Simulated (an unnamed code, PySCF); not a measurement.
# What r²SCAN and CCSD(T) cost for C4H3ClNP

C4H3ClNP (SMILES Clc1ncccp1) has 10 atoms, and is taken here as neutral and with spin multiplicity 1. A run at the CCSD(T)/def2-SVP level (121 basis functions) took 24 s in the unnamed code, on 2 threads of an Intel Xeon at 2.7 GHz.

Neighbour distances include: C–Cl 1.75 Å, C–P 1.74 to 1.76 Å, C–N 1.31 to 1.33 Å, C–C 1.39 Å. Single points, run with the unnamed code. Each run used 2 threads of an Intel Xeon at 2.7 GHz.
- MP2 (def2-TZVPP, 281 functions; 15 frozen orbitals): 21 s; energy −1009.12645 hartree, correlation energy −1.15539 hartree
- CCSD(T) (def2-SVP, 121 functions; 15 frozen orbitals): 24 s; energy −1008.46615 hartree, correlation energy −1.00601 hartree

No ratio is drawn from the two times, since the runs differ in settings.

Another geometry was used too. Neighbour distances include: C–Cl 1.73 Å, C–P 1.74 to 1.76 Å, C–N 1.30 to 1.32 Å, C–C 1.38 to 1.39 Å. NMR calculation with field gradients, computed with PySCF 2.14.0 (with in-house routines). Settings: pcSseg-1 (148 functions); density fitting; PBE0. Result: mean C shielding 22.3 ppm, mean H shielding 23.09 ppm, HOMO–LUMO gap 5.21 eV.

Neighbour distances include: C–Cl 1.73 Å, C–P 1.74 to 1.76 Å, C–N 1.30 to 1.32 Å, C–C 1.38 to 1.39 Å. Single point, run with the unnamed code. Settings: def2-SVP (121 functions); no search from other starts. r²SCAN-D4 took 3.9 s on 2 threads of an Intel Xeon at 2.7 GHz. Result: energy −1009.93914 hartree.

The CCSD(T)/def2-SVP run was launched with `dft run input.yaml --threads 2 --pin off --max-ram 4350MiB --events-out events.jsonl --progress --plain --runs-dir runs`.

Times are wall-clock times, each measured once on a host shared with other jobs, which makes it rough. The times of the unnamed code are those of a development build of December 2026. Unless noted, its times include a search for a lower state from other starts. The results hold for the settings shown, and need not be converged.
